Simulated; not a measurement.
# What r²SCAN and CCSD(T) cost for C4H9BrGe

C4H9BrGe (SMILES BrC1C[CH2][GeH2][CH2]1) has 15 atoms, and is taken here as neutral and with spin multiplicity 1. A run at the CCSD(T)/def2-SVP level (165 basis functions) needed 68 s, on 4 threads of an Arm Neoverse V2.

Neighbour distances include: C–Br 2.01 Å, Ge–C 1.99 Å, C–C 1.53 to 1.54 Å, Ge–H 1.54 to 1.55 Å. Single points, run with an electronic-structure code. Each one ran with 4 threads of an Arm Neoverse V2.

| Method | Basis | Energy (hartree) | Correlation energy (hartree) | Wall time | Notes |
| --- | --- | --- | --- | --- | --- |
| MP2 | def2-TZVPP (346 functions) | −4805.77851 | −1.22911 | 12 s | 22 frozen orbitals |
| CCSD(T) | def2-SVP (165 functions) | −4804.91415 | −1.11378 | 68 s | 22 frozen orbitals |

No cost ratio is given, since the runs differ in settings.

Another geometry was used too. Neighbour distances include: C–Br 1.97 Å, Ge–C 1.99 Å, C–C 1.52 to 1.53 Å, Ge–H 1.50 Å. Single point, computed with an electronic-structure code. Settings: def2-SVP (165 functions); no search from other starts. r²SCAN-D4 took 2.6 s on 4 threads of an Arm Neoverse V2. Result: energy −4808.20881 hartree.

The CCSD(T)/def2-SVP run was launched with `dft run input.yaml --threads 4 --pin off --max-ram 7830MiB --events-out events.jsonl --progress --plain --runs-dir runs`.

Each time is the wall time of a single run on a shared host, where other jobs can slow it. The program was a development build of December 2026, and later builds may differ in speed. Unless noted, its times include a search for a lower state from other starts. The results hold for the settings shown, and need not be converged.
